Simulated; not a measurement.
What PBE and r²SCAN cost for Sr3Zn

The system is a crystal of composition Sr3Zn. A relaxation of cell and atoms at the r²SCAN level (8 atoms, 3×3×4 k mesh) finished in 71 s, on 1 thread of a virtual AMD Turin (Zen 5).

Starting cell: 8 atoms, space group P6_3/mmc, edges of 7.815, 7.815 and 6.273 Å, angles of 90°, 90° and 120°, 41.48 Å³ per atom. Relaxations of cell and atoms, run with an electronic-structure code. Settings: no spin polarisation.

Method  Basis        k mesh  Relaxed volume (Å³/atom)  Gap (eV)  Wall time  Hardware
PBE     PAW, 420 eV  6×6×6   40.64                     none      45 s       1 thread, AMD EPYC 9B45 (Zen 5)
r²SCAN  PAW, 500 eV  3×3×4   39.51                     none      71 s       1 thread, virtual AMD Turin (Zen 5)

No cost ratio is given, since the runs differ in hardware and settings.

The r²SCAN run was launched with:
    dft run input.yaml --threads 1 --pin off --max-ram 3072MiB --backend cpu --events-out ev --progress --plain --runs-dir out

Each time is the wall time of a single run on a host shared with other jobs, which makes it rough. The times of the program are those of a development build of December 2026. Results belong to these settings; their convergence is not shown here.
